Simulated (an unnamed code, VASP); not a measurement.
# What PBE and r²SCAN cost for Nb2CCl2

The system is a slab of composition Nb2CCl2. A run at the r²SCAN level (5 atoms, 15×15×1 k mesh) finished in 42 min in VASP, with 1 MPI rank on an Intel Xeon.

Starting cell: 5 atoms, edges of 3.175, 3.175 and 34.000 Å, angles of 90°, 90° and 120°. Relaxation of the atoms and part of the cell, computed with the unnamed code. Settings: plane waves to 420 eV with PAW; a 9×9×1 k mesh; no spin polarisation; PBE-D3(BJ). Result: no gap.

Another structure of this composition: 5 atoms, edges of 3.140, 3.140 and 35.889 Å, angles of 90°, 90° and 120°. Single point with forces and stress, run with VASP 6.6.1. Settings: plane waves to 580 eV with PAW (C, Cl, Nb_sv); a 15×15×1 k mesh; no spin polarisation. r²SCAN took 42 min with 1 MPI rank on an Intel Xeon. Result: no gap, largest force 0.397 eV/Å.

The time of r²SCAN includes a first step with PBE, which took 7.9 min.

Each step of the r²SCAN run was launched with `mpirun -np 1 vasp_std > vasp.out`.

Each time is the wall time of a single run on a host shared with other jobs, which makes it rough. The results hold for the settings shown, and need not be converged.
